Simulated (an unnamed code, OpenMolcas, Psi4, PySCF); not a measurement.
# What CCSD(T) cost for SiPH5O2

SiPH5O2 (SMILES O[SiH2]OP) has 9 atoms, and is taken here as neutral and with spin multiplicity 1. A run at the CCSD(T)/def2-TZVPP level (216 basis functions) needed 1.8 min in the unnamed code, on 2 threads of an Arm Neoverse V2.

Neighbour distances include: P–O 1.65 Å, Si–O 1.64 to 1.65 Å, P–H 1.42 Å, Si–H 1.47 to 1.49 Å. Single points, computed with the unnamed code. Hardware for each run: 2 threads of an Arm Neoverse V2.

| Method | Basis | Energy (hartree) | Correlation energy (hartree) | HOMO–LUMO gap (eV) | Dipole (D) | Wall time | Notes |
| --- | --- | --- | --- | --- | --- | --- | --- |
| LDA | def2-TZVPP (216 functions) | −780.95386 | – | 4.63 | – | 1.8 s |  |
| BLYP-D4 | def2-TZVPP (216 functions) | −784.46379 | – | 4.82 | – | 2.4 s |  |
| B97M-V | def2-TZVPP (216 functions) | −784.27428 | – | 5.39 | – | 13 s |  |
| r²SCAN-D4 | def2-TZVPP (216 functions) | −784.35733 | – | 5.34 | 1.18 | 5.5 s | also forces |
| HSE06-D4 | def2-TZVPP (216 functions) | −784.05033 | – | 6.18 | – | 3.7 s |  |
| LC-ωPBE | def2-TZVPP (216 functions) | −784.20269 | – | 11.95 | – | 2.8 s |  |
| PBE0-D4 | def2-TZVPP (216 functions) | −784.07118 | – | 6.96 | – | 3.8 s |  |
| B2PLYP | def2-TZVPP (216 functions) | −784.14439 | – | – | – | 6.0 s | 12 frozen orbitals |
| MP2 | def2-QZVPP (404 functions) | −783.34832 | −0.81263 | – | – | 23 s | 12 frozen orbitals |
| RPA@PBE | def2-TZVPP (216 functions) | −783.68953 | −1.24123 | – | – | 6.0 s | 12 frozen orbitals |
| CCSD(T) | def2-TZVPP (216 functions) | −783.32523 | −0.81739 | – | – | 1.8 min | 12 frozen orbitals |

With matching settings and hardware, B2PLYP/def2-TZVPP took about 3.4 times as long as LDA/def2-TZVPP, RPA@PBE/def2-TZVPP about 3.4 times and CCSD(T)/def2-TZVPP about 61 times. No ratio to LDA/def2-TZVPP is drawn for r²SCAN-D4/def2-TZVPP or MP2/def2-QZVPP, since the runs differ in settings.

Neighbour distances include: P–O 1.65 Å, Si–O 1.64 to 1.65 Å, P–H 1.42 Å, Si–H 1.47 to 1.49 Å. Single points, computed with Psi4 1.11. Settings: 6-31G* (74 functions).

| Method | Energy (hartree) | Correlation energy (hartree) | HOMO–LUMO gap (eV) | Dipole (D) | Hardware | Notes |
| --- | --- | --- | --- | --- | --- | --- |
| revPBE | −784.13255 | – | 5.04 | 1.37 | 1 thread, Intel Xeon Platinum 8259CL (Cascade Lake) |  |
| r²SCAN | −784.19064 | – | 5.54 | 1.45 | 1 thread, Intel Xeon Platinum 8259CL (Cascade Lake) | also forces |
| HF | −782.34645 | – | 13.79 | 1.87 | 1 thread, Intel Xeon Platinum 8259CL (Cascade Lake) |  |
| ωB97M-V | −784.23097 | – | 11.42 | 1.63 | 1 thread, Intel Xeon Platinum 8259CL (Cascade Lake) |  |
| B2PLYP | −783.91239 | – | – | – | 1 thread, Intel Xeon Platinum 8259CL (Cascade Lake) | 12 frozen orbitals; density fitting for correlation |
| MP2 | −782.87882 | −0.53238 | – | – | 1 thread, Intel Xeon Platinum 8259CL (Cascade Lake) | 12 frozen orbitals |
| MP3 | −782.90303 | −0.55659 | – | – | 1 thread, Intel Xeon 6975P-C (Granite Rapids) | 12 frozen orbitals |
| CCSD(T) | −782.92928 | −0.58284 | – | – | 1 thread, Intel Xeon Platinum 8259CL (Cascade Lake) | 12 frozen orbitals |

MP2 gives 91 % of the correlation energy of CCSD(T).

The geometry is the same as just above. Single points, run with OpenMolcas 26.06. Settings: 6-31G* (74 functions). Each one ran with 1 thread of an Arm Neoverse N1.

| Method | Energy (hartree) | Correlation energy (hartree) | HOMO–LUMO gap (eV) | Dipole (D) | Notes |
| --- | --- | --- | --- | --- | --- |
| PBE | −783.83628 | – | 4.97 | 1.38 | also forces |
| r²SCAN | −784.19063 | – | 5.54 | 1.45 | also forces |
| HF | −782.34645 | – | 13.79 | 1.87 | also forces |
| B3LYP | −784.35966 | – | 6.79 | 1.55 | also forces |
| B2PLYP | −783.91236 | – | – | – | 12 frozen orbitals |
| MP2 | −782.87882 | −0.53238 | – | – | 12 frozen orbitals |
| CCSD(T) | −782.92928 | −0.58284 | – | – | 12 frozen orbitals |

MP2 gives 91 % of the correlation energy of CCSD(T).

The geometry is the same as just above. Single points with forces, run with PySCF 2.14.0. Each run used 1 thread of an Arm Neoverse V2.

| Method | Basis | Energy (hartree) | Correlation energy (hartree) | HOMO–LUMO gap (eV) | Dipole (D) | Notes |
| --- | --- | --- | --- | --- | --- | --- |
| SVWN5 | pcseg-1 (89 functions) | −780.80693 | – | 4.73 | 1.49 |  |
| TPSS | pcseg-1 (89 functions) | −784.38181 | – | 5.20 | 1.49 |  |
| HF | def2-SVP (89 functions) | −782.07399 | – | 14.08 | 1.86 |  |
| PBE0 | def2-SVP (89 functions) | −783.63782 | – | 7.43 | 1.52 |  |
| MP2 | def2-SVPD (134 functions) | −782.71462 | −0.61961 | – | – | 12 frozen orbitals |

The CCSD(T)/def2-TZVPP run was launched with `dft run in.yaml --threads 2 --pin off --events-out ev --progress --plain --max-ram 4352MiB`.

Each time is the wall time of a single run on a shared host, where other jobs can slow it. The unnamed code was a development build of December 2026, and later builds may differ in speed. Unless noted, its times include a search for a lower state from other starts. The results hold for the settings shown, and need not be converged.
